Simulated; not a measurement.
AlSiH2 at 11 levels of theory: results, times and hardware

AlSiH2 has 4 atoms, and is taken here with a charge of +1 and with spin multiplicity 1. A run at the CCSDT(Q)/cc-pVTZ level (96 basis functions) finished in 5.5 s, on one NVIDIA H100 GPU and 2 threads of an AMD EPYC 7R13 (Zen 3). Every run below took under a minute.

Neighbour distances: Al–Si 2.45 Å, Al–H 1.59 Å. Single points, computed with an electronic-structure code.

Method    Basis                       Energy (hartree)  Correlation energy (hartree)  Wall time  Hardware                                            Notes
PBE       cc-pVTZ (96 functions)      −532.44481        –                             16 s       1 thread, AMD EPYC 7R13 (Zen 3)                     unrestricted
r²SCAN    cc-pVTZ (96 functions)      −532.67413        –                             38 s       1 thread, AMD EPYC 7R13 (Zen 3)                     unrestricted; also forces
HF        cc-pVTZ (96 functions)      −531.68163        –                             4.8 s      1 thread, AMD EPYC 7R13 (Zen 3)                     unrestricted
B3LYP     cc-pVTZ (96 functions)      −532.78158        –                             10 s       1 thread, AMD EPYC 7R13 (Zen 3)                     unrestricted
PBE0      cc-pVTZ (96 functions)      −532.49482        –                             13 s       1 thread, AMD EPYC 7R13 (Zen 3)                     unrestricted; also forces
ωB97M-V   cc-pVTZ (96 functions)      −532.69585        –                             21 s       1 thread, AMD EPYC 7R13 (Zen 3)                     unrestricted; also forces
B2PLYP    cc-pVTZ (96 functions)      −532.49742        –                             13 s       1 thread, AMD EPYC 7R13 (Zen 3)                     10 frozen orbitals; unrestricted
RPA@PBE   cc-pVTZ (96 functions)      −531.96723        −0.31865                      20 s       1 thread, AMD EPYC 7R13 (Zen 3)                     10 frozen orbitals; unrestricted
CCSD(T)   cc-pVTZ (96 functions)      −531.85070        −0.18322                      11 s       1 thread, AMD EPYC 7R13 (Zen 3)                     10 frozen orbitals; also forces
CCSD(T)   def2-QZVPP (200 functions)  −531.86582        −0.19123                      53 s       1 thread, Arm Neoverse V2                           10 frozen orbitals
CCSDT(Q)  cc-pVTZ (96 functions)      −531.85216        −0.18468                      5.5 s      1 × NVIDIA H100 + 2 threads, AMD EPYC 7R13 (Zen 3)  10 frozen orbitals
CCSDTQ    cc-pVDZ (46 functions)      −531.80700        −0.15816                      4.8 s      1 × NVIDIA H100 + 2 threads, AMD EPYC 7R13 (Zen 3)  10 frozen orbitals

No ratio to PBE/cc-pVTZ is drawn for the higher levels, because of different hardware or settings or searches for a lower state. ⟨S²⟩ of the unrestricted determinant reaches 0.79, against 0.00 for a pure spin state. CCSDT(Q)/cc-pVTZ lies 1.46 millihartree below CCSD(T)/cc-pVTZ.

The CCSDT(Q)/cc-pVTZ run was launched with:
    dft run in.yaml --threads 2 --pin off --events-out ev --progress --plain --max-ram 15360MiB --backend cuda --devices 0, --max-vram 18GiB

Each time is the wall time of a single run on a shared host, where other jobs can slow it. Other jobs may have used the GPU too. The program was a development build of December 2026, and later builds may differ in speed. Unless noted, its times include a search for a lower state from other starts. Results belong to these settings; their convergence is not shown here.
